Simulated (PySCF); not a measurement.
C15H12FO2 at 3 levels of theory: results, times and hardware

C15H12FO2 (SMILES CC(C(=O)[O-])c1ccc(-c2ccccc2)c(F)c1) has 30 atoms, and is taken here with a charge of −1 and with spin multiplicity 1. An NMR calculation at the B3LYP/pcSseg-1 level (366 basis functions) needed 6.4 min in PySCF, on 1 thread of an AMD EPYC 9R14 (Zen 4). Every run below took under ten minutes.

Neighbour distances: C–F 1.37 Å, C–O 1.22 Å, C–C 1.37 to 1.69 Å, C–H 1.08 to 1.09 Å. NMR calculations, run with PySCF 2.14.0 (with in-house routines). Settings: pcSseg-1 (366 functions); density fitting. Hardware for each run: 1 thread of an AMD EPYC 9R14 (Zen 4).

Method  Mean C shielding (ppm)  Mean H shielding (ppm)  HOMO–LUMO gap (eV)  Wall time
PBE     59.1                    26.18                   1.73                7.1 min
B3LYP   55.3                    26.34                   3.18                6.4 min
PBE0    61.3                    26.12                   3.53                7.6 min

No ratio to PBE is drawn for B3LYP or PBE0, because of possibly different loads on the hosts. A busy host probably lengthened the runs of PBE, B3LYP and PBE0.

Each time is the wall time of a single run on a shared host, where other jobs can slow it. Results belong to these settings; their convergence is not shown here.
